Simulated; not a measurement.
# GeSiHCl: results and run times by method

GeSiHCl (SMILES [Si]=[GeH][Cl]) has 4 atoms, and is taken here as neutral and with spin multiplicity 1. A run at the r²SCAN-D4/def2-SVP level (73 basis functions) finished in 2.0 s, on 1 thread of an Intel Xeon Platinum 8259CL (Cascade Lake). Every run below took under ten seconds.

Neighbour distances: Ge–Cl 2.21 Å, Ge–Si 2.36 Å, Ge–H 1.69 Å. Single points, computed with an electronic-structure code. Each one ran with 1 thread of an Intel Xeon Platinum 8259CL (Cascade Lake).

| Method | Basis | Energy (hartree) | HOMO–LUMO gap (eV) | Wall time | Notes |
| --- | --- | --- | --- | --- | --- |
| r²SCAN-D4 | def2-SVP (73 functions) | −2826.67415 | 0.90 | 2.0 s | no search from other starts |
| HF | STO-3G (37 functions) | −2792.39728 | – | 0.36 s |  |

No cost ratio is given, since the runs differ in settings.

The r²SCAN-D4/def2-SVP run was launched with `dft run input.yaml --threads 1 --pin off --max-ram 2610MiB --events-out events.jsonl --progress --plain --runs-dir runs`.

Times are wall-clock times, each measured once on a shared host, where other jobs can slow it. The program was a development build of December 2026, and later builds may differ in speed. Unless noted, its times include a search for a lower state from other starts. Results belong to these settings; their convergence is not shown here.
